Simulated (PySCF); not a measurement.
# LaF4 at 3 levels of theory: results, times and hardware

LaF4 has 5 atoms, and is taken here with a charge of −1 and with spin multiplicity 1. A run at the B3LYP level (88 basis functions) needed 2.3 s in PySCF, on 2 threads of an Arm Neoverse V2, building on an earlier run. Every run below took under ten seconds.

Neighbour distances: La–F 2.20 Å. Single points with forces, run with PySCF 2.14.0. Settings: La lcecp-1-SVP with ECP46, F def2-SVP (89 functions); density fitting; started from an earlier run. Hardware for each run: 2 threads of an Arm Neoverse V1.
- TPSS: 4.9 s; energy −431.06953 hartree, HOMO–LUMO gap 5.90 eV
- HF: 2.1 s; energy −428.95613 hartree, HOMO–LUMO gap 14.74 eV

No ratio is drawn from the two times, because of a start from an earlier run.

Another geometry was used too. Neighbour distances: La–F 2.21 Å. Single point with forces, run with PySCF 2.14.0. Settings: La def2-SVP with ECP46, F def2-SVP (88 functions); density fitting; started from an earlier run. B3LYP took 2.3 s on 2 threads of an Arm Neoverse V2. Result: energy −431.05237 hartree, HOMO–LUMO gap 7.42 eV.

The B3LYP run was launched with `OMP_NUM_THREADS=2 python run.py`.

Times are wall-clock times, each measured once on a host shared with other jobs, which makes it rough. Results belong to these settings; their convergence is not shown here.
